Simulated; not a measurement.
C4H12B2Si at 3 levels of theory: results, times and hardware

C4H12B2Si (SMILES C=C([SiH3])B(C)BC) has 19 atoms, and is taken here as neutral and with spin multiplicity 1. A run at the CCSD(T)/def2-SVP level (162 basis functions) finished in 12 s, on 4 threads of an AMD EPYC 9R45 (Zen 5).

Neighbour distances include: Si–C 1.89 Å, C–C 1.35 Å, B–C 1.57 to 1.58 Å, B–B 1.68 Å. Single points, run with an electronic-structure code. Each run used 4 threads of an AMD EPYC 9R45 (Zen 5).

Method   Basis                       Energy (hartree)  Correlation energy (hartree)  Wall time  Notes
MP2      def2-TZVPP (396 functions)  −497.80390        −0.99633                      5.4 s      11 frozen orbitals
CCSD(T)  def2-SVP (162 functions)    −497.42383        −0.94169                      12 s       11 frozen orbitals

No ratio is drawn from the two times, since the runs differ in settings.

Another geometry was used too. Neighbour distances include: Si–C 1.90 Å, C–C 1.33 Å, B–C 1.55 to 1.59 Å, B–B 1.63 Å. Single point, run with an electronic-structure code. Settings: def2-SVP (162 functions); no search from other starts. r²SCAN-D4 took 0.76 s on 4 threads of an AMD EPYC 9R45 (Zen 5). Result: energy −498.37772 hartree.

The CCSD(T)/def2-SVP run was launched with:
    dft run input.yaml --threads 4 --pin off --max-ram 7830MiB --events-out events.jsonl --progress --plain --runs-dir runs

Times are wall-clock times, each measured once on a shared host, where other jobs can slow it. The times of the program are those of a development build of December 2026. Unless noted, its times include a search for a lower state from other starts. The results hold for the settings shown, and need not be converged.
